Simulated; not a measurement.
# The cost of calculations on Si2NHCl

Si2NHCl has 5 atoms, and is taken here with a charge of −1 and with spin multiplicity 1. A run at the r²SCAN-D4/def2-SVPD level (103 basis functions) needed 6.0 s, on 1 thread of an Arm Neoverse N1. Every run below took under ten seconds.

Neighbour distances: Si–N 1.62 to 1.69 Å, Si–H 1.54 Å. No bond of normal length joins Cl and Si2NH, which come within 2.72 Å. Single points, computed with an electronic-structure code. Hardware for each run: 1 thread of an Arm Neoverse N1.
- r²SCAN-D4 (def2-SVPD, 103 functions; no search from other starts): 6.0 s; energy −1094.14072 hartree, HOMO–LUMO gap 2.27 eV
- HF (STO-3G, 33 functions): 0.30 s; energy −1079.96664 hartree

No cost ratio is given, since the runs differ in settings.

The r²SCAN-D4/def2-SVPD run was launched with `dft run input.yaml --threads 1 --pin off --max-ram 2610MiB --events-out events.jsonl --progress --plain --runs-dir runs`.

Times are wall-clock times, each measured once on a shared host, where other jobs can slow it. The times of the program are those of a development build of December 2026. Unless noted, its times include a search for a lower state from other starts. Results belong to these settings; their convergence is not shown here.
